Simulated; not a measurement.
# How long does PBE0 take for CFS2?

CFS2 (SMILES FSC#[S+]) has 4 atoms, and is taken here with a charge of +1 and with spin multiplicity 3, which need not be its ground state. A run at the PBE0/def2-TZVPD level (169 basis functions) took 4.8 s, on 1 thread of an Intel Xeon 6975P-C (Granite Rapids). Every run below took under ten seconds.

Neighbour distances: S–F 1.59 Å, C–S 1.51 to 1.64 Å. Single point, run with an electronic-structure code. Settings: def2-TZVPD (169 functions); unrestricted. PBE0 took 4.8 s on 1 thread of an Intel Xeon 6975P-C (Granite Rapids). Result: energy −933.55915 hartree.

Another geometry was used too. Neighbour distances: S–F 1.61 Å, C–S 1.53 to 1.64 Å. Single point, computed with an electronic-structure code. Settings: def2-SVP (64 functions); unrestricted; no search from other starts. r²SCAN-D4 took 1.4 s on 1 thread of an Intel Xeon 6975P-C (Granite Rapids). Result: energy −933.40448 hartree.

The PBE0/def2-TZVPD run was launched with `dft run input.yaml --threads 1 --pin off --max-ram 2610MiB --events-out events.jsonl --progress --plain --runs-dir runs`.

Each time is the wall time of a single run on a shared host, where other jobs can slow it. The times of the program are those of a development build of December 2026. Unless noted, its times include a search for a lower state from other starts. The results hold for the settings shown, and need not be converged.
